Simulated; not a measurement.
# Timings for C7H5N: HF and r²SCAN

C7H5N (SMILES C#CC1=C(C#N)CC1) has 13 atoms, and is taken here as neutral and with spin multiplicity 1. A run at the r²SCAN-D4/def2-SVP level (137 basis functions) took 2.7 s, on 4 threads of an Arm Neoverse N1.

Neighbour distances: C–N 1.15 Å, C–C 1.20 to 1.55 Å, C–H 1.05 to 1.09 Å. Single points, computed with an electronic-structure code. Each run used 4 threads of an Arm Neoverse N1.
- r²SCAN-D4 (def2-SVP, 137 functions; no search from other starts): 2.7 s; energy −323.93469 hartree
- HF (STO-3G, 45 functions): 0.26 s; energy −318.32398 hartree

No ratio is drawn from the two times, since the runs differ in settings.

The r²SCAN-D4/def2-SVP run was launched with `dft run input.yaml --threads 4 --pin off --max-ram 7830MiB --events-out events.jsonl --progress --plain --runs-dir runs`.

Each time is the wall time of a single run on a host shared with other jobs, which makes it rough. The program was a development build of December 2026, and later builds may differ in speed. Unless noted, its times include a search for a lower state from other starts. Results belong to these settings; their convergence is not shown here.
